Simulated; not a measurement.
# The cost of calculations on AlPH4F2

AlPH4F2 has 8 atoms, and is taken here as neutral and with spin multiplicity 1. A geometry optimisation at the B3LYP/6-31G* level (76 basis functions) took 72 s, on 1 thread of an AMD EPYC 7R43 (Zen 3).

Neighbour distances at the start: Al–P 2.29 Å, Al–F 1.65 to 1.66 Å, P–H 1.42 to 1.43 Å, H–H 0.71 Å. No bond of normal length joins AlPH2F2 and H2, which come within 2.54 Å. Geometry optimisation, computed with an electronic-structure code. Settings: 6-31G* (76 functions). B3LYP took 72 s on 1 thread of an AMD EPYC 7R43 (Zen 3). Result: energy −786.00636 hartree, dipole 1.43 D.

Neighbour distances at the start: Al–P 2.29 Å, Al–F 1.67 to 1.68 Å, P–H 1.44 Å, H–H 0.72 Å. No bond of normal length joins AlPH2F2 and H2, which come within 2.48 Å. Geometry optimisation, computed with an electronic-structure code. Settings: def2-SVP (84 functions). PBE took 27 s on 2 threads of an Arm Neoverse V1. Result: energy −785.16336 hartree, dipole 1.18 D.

The B3LYP/6-31G* run was launched with `dft run input.yaml --threads 1 --pin off --max-ram 2048MiB --backend cpu --events-out ev --progress --plain --runs-dir out`.

Each time is the wall time of a single run on a shared host, where other jobs can slow it. The times of the program are those of a development build of December 2026. Unless noted, its times include a search for a lower state from other starts. Results belong to these settings; their convergence is not shown here.
